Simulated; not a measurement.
# The cost of calculations on Li9O5

Li9O5 has 14 atoms, and is taken here as neutral and with spin multiplicity 2. A run at the RPA@PBE/def2-TZVP level (281 basis functions) finished in 27 s, on 4 threads of an Arm Neoverse V2, building on an earlier run. Every run below took under five minutes.

Neighbour distances: Li–O 1.65 to 2.15 Å, Li–Li 2.29 to 3.14 Å. Single points, run with an electronic-structure code. Settings: def2-TZVP (281 functions); unrestricted; no search from other starts; started from an earlier run. Hardware for each run: 4 threads of an Arm Neoverse V2.

| Method | Energy (hartree) | Correlation energy (hartree) | Dipole (D) | Wall time | Notes |
| --- | --- | --- | --- | --- | --- |
| PBE-D4 | −443.92209 | – | 5.97 | 9.0 s | also forces |
| r²SCAN-D4 | −444.28059 | – | – | 19 s |  |
| CAM-B3LYP-D4 | −444.29322 | – | – | 62 s |  |
| LC-ωPBE | −444.10711 | – | – | 27 s |  |
| PBE0-D4 | −443.90456 | – | – | 17 s |  |
| B2PLYP | −444.21291 | – | – | 33 s | 5 frozen orbitals |
| MP2 | −443.57052 | −1.61637 | – | 15 s | 5 frozen orbitals |
| RPA@PBE | −444.47582 | −2.66408 | – | 27 s | 5 frozen orbitals |

No ratio to PBE-D4 is drawn for the higher levels, since the runs differ in settings.

The RPA@PBE run was launched with `dft run in.yaml --threads 4 --pin off --events-out ev --progress --plain --max-ram 4787MiB`.

Each time is the wall time of a single run on a shared host, where other jobs can slow it. The times of the program are those of a development build of December 2026. Results belong to these settings; their convergence is not shown here.
